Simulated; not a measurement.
# How long does CCSD(T) take for SiN2H2F?

SiN2H2F (SMILES [N]=N[SiH2]F) has 6 atoms, and is taken here as neutral and with spin multiplicity 2. A run at the CCSD(T)/def2-SVP level (70 basis functions) finished in 14 s, on 1 thread of an Intel Xeon Platinum 8259CL (Cascade Lake). Every run below took under a minute.

Neighbour distances: Si–F 1.61 Å, Si–N 1.81 Å, N–N 1.17 Å, Si–H 1.48 to 1.49 Å. Single points, run with an electronic-structure code. Settings: unrestricted. Hardware for each run: 1 thread of an Intel Xeon Platinum 8259CL (Cascade Lake).
- PBE0 (def2-TZVPD, 175 functions; also forces): 14 s; energy −499.81121 hartree, dipole 2.11 D
- MP2 (def2-TZVPP, 163 functions; 8 frozen orbitals): 14 s; energy −499.29592 hartree, correlation energy −0.72237 hartree
- CCSD(T) (def2-SVP, 70 functions; 8 frozen orbitals): 14 s; energy −498.81572 hartree, correlation energy −0.61617 hartree

No ratio to PBE0/def2-TZVPD is drawn for MP2/def2-TZVPP or CCSD(T)/def2-SVP, since the runs differ in settings.

Another geometry was used too. Neighbour distances: Si–F 1.60 Å, Si–N 1.72 Å, N–N 1.16 Å, Si–H 1.45 Å. Single point, run with an electronic-structure code. Settings: def2-SVP (70 functions); unrestricted; no search from other starts. r²SCAN-D4 took 2.8 s on 1 thread of an Intel Xeon Platinum 8259CL (Cascade Lake). Result: energy −499.65675 hartree.

The CCSD(T)/def2-SVP run was launched with `dft run input.yaml --threads 1 --pin off --max-ram 2610MiB --events-out events.jsonl --progress --plain --runs-dir runs`.

Times are wall-clock times, each measured once on a shared host, where other jobs can slow it. The times of the program are those of a development build of December 2026. Unless noted, its times include a search for a lower state from other starts. The results hold for the settings shown, and need not be converged.
